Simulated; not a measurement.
# The cost of calculations on GaBSi2H3F

GaBSi2H3F has 8 atoms, and is taken here as neutral and with spin multiplicity 1. A run at the r²SCAN-D4/def2-SVP level (111 basis functions) finished in 1.5 s, on 2 threads of an Intel Xeon 6975P-C (Granite Rapids).

Neighbour distances include: Ga–Si 2.78 to 2.82 Å, Ga–F 1.89 Å, Ga–B 2.18 Å, Si–Si 2.25 Å. Single points, run with an electronic-structure code. Each one ran with 2 threads of an Intel Xeon 6975P-C (Granite Rapids).

| Method | Basis | Energy (hartree) | HOMO–LUMO gap (eV) | Wall time | Notes |
| --- | --- | --- | --- | --- | --- |
| r²SCAN-D4 | def2-SVP (111 functions) | −2629.57527 | 0.41 | 1.5 s | no search from other starts |
| HF | STO-3G (49 functions) | −2596.00487 | – | 1.1 s |  |

No ratio is drawn from the two times, since the runs differ in settings.

The r²SCAN-D4/def2-SVP run was launched with `dft run input.yaml --threads 2 --pin off --max-ram 4350MiB --events-out events.jsonl --progress --plain --runs-dir runs`.

Times are wall-clock times, each measured once on a shared host, where other jobs can slow it. The program was a development build of December 2026, and later builds may differ in speed. Unless noted, its times include a search for a lower state from other starts. The results hold for the settings shown, and need not be converged.
